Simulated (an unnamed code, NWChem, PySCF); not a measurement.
# TlBr at 5 levels of theory: results, times and hardware

TlBr has 2 atoms, and is taken here with a charge of +1 and with spin multiplicity 2.

Neighbour distances: Tl–Br 2.62 Å. Single points, run with NWChem 7.3.0. Settings: unrestricted; core potential.
- HF (def2-TZVP, 98 functions): 1.8 min on 1 thread of an Intel Xeon Platinum 8488C (Sapphire Rapids); energy −2743.71109 hartree
- B97-2 (6-31G**/LANL2DZ, 28 functions; Cartesian functions): 2.8 s on 1 thread of an AMD EPYC 7B13 (Zen 3); energy −64.55722 hartree
- MP2 (6-31G*/def2-SVP, 63 functions; 13 frozen orbitals; Cartesian functions): 17 s on 1 thread of an Intel Xeon 6975P-C (Granite Rapids); energy −2743.66996 hartree, correlation energy −0.27573 hartree

No ratio to HF/def2-TZVP is drawn for B97-2/6-31G**/LANL2DZ or MP2/6-31G*/def2-SVP, since the runs differ in hardware and settings.

Another geometry was used too. Neighbour distances: Tl–Br 2.68 Å. Single point, run with the unnamed code. Settings: def2-SVP (58 functions); unrestricted; core potential. CCSD(T) (13 frozen orbitals) result: energy −2743.68223 hartree, correlation energy −0.28874 hartree.

Neighbour distances: Tl–Br 2.62 Å. Single point, run with PySCF 2.14.0. Settings: ANO-RCC-VTZP (136 functions); unrestricted; sfX2C. PBE result: energy −22859.22335 hartree.

The CCSD(T)/def2-SVP run was launched with `dft run run.yaml --threads 1 --pin off --max-ram 2610MiB --events-out events.jsonl --progress --plain --runs-dir runs`.

Each time is the wall time of a single run on a shared host, where other jobs can slow it. The results hold for the settings shown, and need not be converged.
